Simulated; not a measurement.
# How long does r²SCAN take for Na3PaF8?

The system is a crystal of composition Na3PaF8. A run at the r²SCAN level (12 atoms, 5×5×5 k mesh) took 27 s, on 1 thread of an Intel Xeon 6975P-C (Granite Rapids).

Cell: 12 atoms, space group I4/mmm, edges of 6.650 Å, angles of 131.7°, 131.7° and 70.7°, 13.38 Å³ per atom. Single points with forces, stress, populations and field gradients, computed with an electronic-structure code. Settings: a 5×5×5 k mesh. Each run used 1 thread of an Intel Xeon 6975P-C (Granite Rapids).
- LDA (plane waves to 420 eV with PAW; no spin polarisation): 7.9 s; gap 4.29 eV, pressure −5.0 GPa, largest force 0.370 eV/Å
- PBE+SOC (plane waves to 420 eV with fully relativistic PAW; noncollinear spin; also fields on a grid): 57 s; gap 4.17 eV, pressure 2.3 GPa, largest force 0.032 eV/Å
- r²SCAN (plane waves to 500 eV with PAW; no spin polarisation): 27 s; gap 4.88 eV, pressure −0.9 GPa, largest force 0.093 eV/Å

No ratio to PBE+SOC is drawn for r²SCAN, since the runs differ in settings.

The r²SCAN run was launched with `dft run input.yaml --threads 1 --pin off --max-ram 3072MiB --backend cpu --events-out ev --progress --plain --runs-dir out`.

Times are wall-clock times, each measured once on a shared host, where other jobs can slow it. The program was a development build of December 2026, and later builds may differ in speed. With spin, its times can include a search for a lower state. Gaps are read on the k mesh, which can miss the band edges. The results hold for the settings shown, and need not be converged.
